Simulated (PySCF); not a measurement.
# What revPBE and PBE0 cost for C4H4F3N

C4H4F3N (SMILES [H]N=C(C=C)C(F)(F)F) has 12 atoms, and is taken here as neutral and with spin multiplicity 1. An NMR calculation at the PBE0/pcSseg-1 level (156 basis functions) needed 16 s in PySCF, on 1 thread of an Arm Neoverse V1. Every run below took under a minute.

Neighbour distances include: C–F 1.34 Å, C–N 1.26 Å, C–C 1.33 to 1.54 Å, N–H 1.02 Å. NMR calculations with field gradients, run with PySCF 2.14.0 (with in-house routines). Settings: pcSseg-1 (156 functions); density fitting. Each run used 1 thread of an Arm Neoverse V1.
- revPBE (continuum solvent, cyclohexane; also a triplet excitation): 15 s; mean C shielding 40.9 ppm, mean H shielding 23.79 ppm, HOMO–LUMO gap 3.89 eV
- PBE0: 16 s; mean C shielding 43.6 ppm, mean H shielding 23.68 ppm, HOMO–LUMO gap 6.34 eV

No ratio is drawn from the two times, since the runs differ in settings.

Times are wall-clock times, each measured once on a host shared with other jobs, which makes it rough. Results belong to these settings; their convergence is not shown here.
